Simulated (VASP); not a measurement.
# NiZn2O4: results and run times by method

The system is a crystal of composition NiZn2O4. A run at the r²SCAN level (14 atoms, 6×6×6 k mesh) needed 40 min in VASP, with 1 MPI rank on an AMD EPYC (Zen 5).

Cell: 14 atoms, space group Fd-3m, edges of 5.972 Å, angles of 60°, 10.76 Å³ per atom. Single points with forces, stress and populations, computed with VASP 6.6.1. Settings: a 6×6×6 k mesh; spin-polarised. Hardware for each run: 1 MPI rank on an AMD EPYC (Zen 5).

| Method | Basis | Gap (eV) | Pressure (GPa) | Largest force (eV/Å) | Net moment (μB) | Wall time |
| --- | --- | --- | --- | --- | --- | --- |
| PBE | PAW (Ni, O, Zn), 600 eV | none | 0.4 | 0.016 | 7.23 | 10 min |
| r²SCAN | PAW (Ni, O, Zn), 660 eV | none | −6.1 | 0.120 | 8.00 | 40 min |

No ratio is drawn from the two times, since the runs differ in settings. The time of r²SCAN includes a first step with PBE, which took 11 min.

Each step of the r²SCAN run was launched with `mpirun -np 1 vasp_std > vasp.out`.

Each time is the wall time of a single run on a shared host, where other jobs can slow it. Results belong to these settings; their convergence is not shown here.
